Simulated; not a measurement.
# Timings for C5H3BF6O4: LDA, CCSD(T) and more

C5H3BF6O4 (SMILES O[B-]1(O)OC(C(F)(F)F)=CC(C(F)(F)F)=[O+]1) has 19 atoms, and is taken here as neutral and with spin multiplicity 1. A run at the CCSD(T)/def2-TZVPP level (538 basis functions) took 1.7 min, on one NVIDIA H100 GPU and 11 threads of an AMD EPYC 7R13 (Zen 3). Every run below took under five minutes.

Neighbour distances include: C–F 1.33 Å, C–O 1.26 Å, B–O 1.39 to 1.57 Å, C–C 1.38 to 1.53 Å. Single points, computed with an electronic-structure code. Each one ran with one NVIDIA H100 GPU and 11 threads of an AMD EPYC 7R13 (Zen 3).

| Method | Basis | Energy (hartree) | Correlation energy (hartree) | HOMO–LUMO gap (eV) | Dipole (D) | Wall time | Notes |
| --- | --- | --- | --- | --- | --- | --- | --- |
| LDA | def2-TZVPP (538 functions) | −1109.92015 | – | 2.95 | – | 2.1 s |  |
| revPBE-D4 | def2-TZVPP (538 functions) | −1117.47389 | – | 3.05 | – | 2.1 s |  |
| B97M-V | def2-TZVPP (538 functions) | −1117.50593 | – | 3.58 | – | 2.8 s |  |
| r²SCAN-D4 | def2-TZVPP (538 functions) | −1117.29632 | – | 3.40 | 1.75 | 3.0 s | also forces |
| HF | ANO-RCC-VTZP (522 functions) | −1113.33424 | – | – | 2.43 | 9.0 s | also forces |
| HSE06-D4 | def2-TZVPP (538 functions) | −1116.61638 | – | 4.49 | – | 2.5 s |  |
| LC-ωPBE | def2-TZVPP (538 functions) | −1117.12348 | – | 9.99 | – | 2.4 s |  |
| PBE0-D4 | def2-TZVPP (538 functions) | −1116.66490 | – | 5.27 | – | 2.2 s |  |
| B2PLYP | def2-TZVPP (538 functions) | −1117.09820 | – | – | – | 3.5 s | 16 frozen orbitals |
| MP2 | def2-QZVPP (1002 functions) | −1116.09612 | −3.55702 | – | – | 6.0 s | 16 frozen orbitals |
| RPA@PBE | def2-TZVPP (538 functions) | −1117.21488 | −4.92892 | – | – | 3.9 s | 16 frozen orbitals |
| CCSD(T) | def2-TZVPP (538 functions) | −1115.90742 | −3.41594 | – | – | 1.7 min | 16 frozen orbitals |

No ratio to LDA/def2-TZVPP is drawn for the higher levels, because of different settings or a GPU on a shared host.

The CCSD(T)/def2-TZVPP run was launched with `dft run in.yaml --threads 11 --pin off --events-out ev --progress --plain --max-ram 166912MiB --backend cuda --devices 0, --max-vram 75GiB`.

Times are wall-clock times, each measured once on a host shared with other jobs, which makes it rough. The program was a development build of December 2026, and later builds may differ in speed. Unless noted, its times include a search for a lower state from other starts. The results hold for the settings shown, and need not be converged.
